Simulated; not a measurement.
# What PBE and r²SCAN cost for MgCd3O2

The system is a crystal of composition MgCd3O2. A run at the r²SCAN level (6 atoms, 12×12×4 k mesh) needed 71 s, on 1 thread of an AMD EPYC (Zen 3). Every run below took under five minutes.

Cell: 6 atoms, space group P-3m1, edges of 3.222, 3.222 and 10.101 Å, angles of 90°, 90° and 120°, 15.13 Å³ per atom. Single points with forces and stress, run with an electronic-structure code. Settings: a 12×12×4 k mesh; no spin polarisation. Hardware for each run: 1 thread of an AMD EPYC (Zen 3).
- PBE (plane waves to 420 eV with PAW; also bands on a path, DOS, Bader charges and populations): 3.3 min; no gap, pressure 0.0 GPa, largest force 0.001 eV/Å
- r²SCAN (plane waves to 500 eV with PAW): 71 s; no gap, pressure −3.7 GPa, largest force 0.159 eV/Å

No ratio is drawn from the two times, since the runs differ in settings.

The r²SCAN run was launched with `dft run input.yaml --threads 1 --pin off --max-ram 2560MiB --backend cpu --events-out ev --progress --plain --runs-dir out`.

Times are wall-clock times, each measured once on a host shared with other jobs, which makes it rough. The program was a development build of December 2026, and later builds may differ in speed. The results hold for the settings shown, and need not be converged.
